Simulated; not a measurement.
# C4H7NO2Si: results and run times by method

C4H7NO2Si (SMILES COc1cnc([SiH3])o1) has 15 atoms, and is taken here as neutral and with spin multiplicity 1. A run at the CCSD(T)/def2-SVP level (151 basis functions) took 1.9 min, on 2 threads of an Intel Xeon at 2.5 GHz (Skylake/Cascade Lake).

Neighbour distances include: Si–C 1.88 Å, C–O 1.32 to 1.41 Å, C–N 1.30 to 1.38 Å, C–C 1.37 Å. Single points, run with an electronic-structure code. Each one ran with 2 threads of an Intel Xeon at 2.5 GHz (Skylake/Cascade Lake).

| Method | Basis | Energy (hartree) | Correlation energy (hartree) | Wall time | Notes |
| --- | --- | --- | --- | --- | --- |
| MP2 | def2-TZVPP (357 functions) | −650.18993 | −1.42439 | 47 s | 12 frozen orbitals |
| CCSD(T) | def2-SVP (151 functions) | −649.48902 | −1.24421 | 1.9 min | 12 frozen orbitals |

No ratio is drawn from the two times, since the runs differ in settings.

Another geometry was used too. Neighbour distances include: Si–C 1.87 Å, C–O 1.34 to 1.42 Å, C–N 1.29 to 1.36 Å, C–C 1.37 Å. Single point, run with an electronic-structure code. Settings: def2-SVP (151 functions); no search from other starts. r²SCAN-D4 took 5.1 s on 2 threads of an Intel Xeon at 2.5 GHz (Skylake/Cascade Lake). Result: energy −650.70763 hartree, HOMO–LUMO gap 4.45 eV.

The CCSD(T)/def2-SVP run was launched with `dft run input.yaml --threads 2 --pin off --max-ram 5220MiB --events-out events.jsonl --progress --plain --runs-dir runs`.

Each time is the wall time of a single run on a shared host, where other jobs can slow it. The times of the program are those of a development build of December 2026. Unless noted, its times include a search for a lower state from other starts. Results belong to these settings; their convergence is not shown here.
